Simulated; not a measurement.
# Sn3Bi2: results and run times by method

Sn3Bi2 has 5 atoms, and is taken here as neutral and with spin multiplicity 3, which need not be its ground state. A run at the CCSD(T)/def2-SVP level (130 basis functions) took 2.3 min, on 4 threads of an Intel Xeon at 2.5 GHz, building on an earlier run. Every run below took under five minutes.

Neighbour distances: Bi–Bi 3.08 Å, Sn–Bi 2.97 to 3.14 Å, Sn–Sn 2.93 Å. Single points, run with an electronic-structure code. Settings: unrestricted; no search from other starts; core potential; started from an earlier run. Hardware for each run: 4 threads of an Intel Xeon at 2.5 GHz.
- PBE-D4 (def2-TZVP, 250 functions): 17 s; energy −1072.46287 hartree
- r²SCAN-D4 (def2-TZVP, 250 functions): 33 s; energy −1072.82682 hartree
- B3LYP-D4 (def2-TZVP, 250 functions): 53 s; energy −1072.75745 hartree
- PBE0-D4 (def2-TZVP, 250 functions): 49 s; energy −1072.41921 hartree
- MP2 (def2-TZVP, 250 functions; 20 frozen orbitals): 71 s; energy −1069.15452 hartree, correlation energy −1.81698 hartree
- CCSD(T) (def2-SVP, 130 functions; 20 frozen orbitals): 2.3 min; energy −1067.87494 hartree, correlation energy −0.56596 hartree

No ratio to PBE-D4/def2-TZVP is drawn for the higher levels, because of different settings or a start from an earlier run.

The CCSD(T)/def2-SVP run was launched with `dft run in.yaml --threads 4 --pin off --events-out ev --progress --plain --max-ram 4787MiB`.

Times are wall-clock times, each measured once on a shared host, where other jobs can slow it. The times of the program are those of a development build of December 2026. Results belong to these settings; their convergence is not shown here.
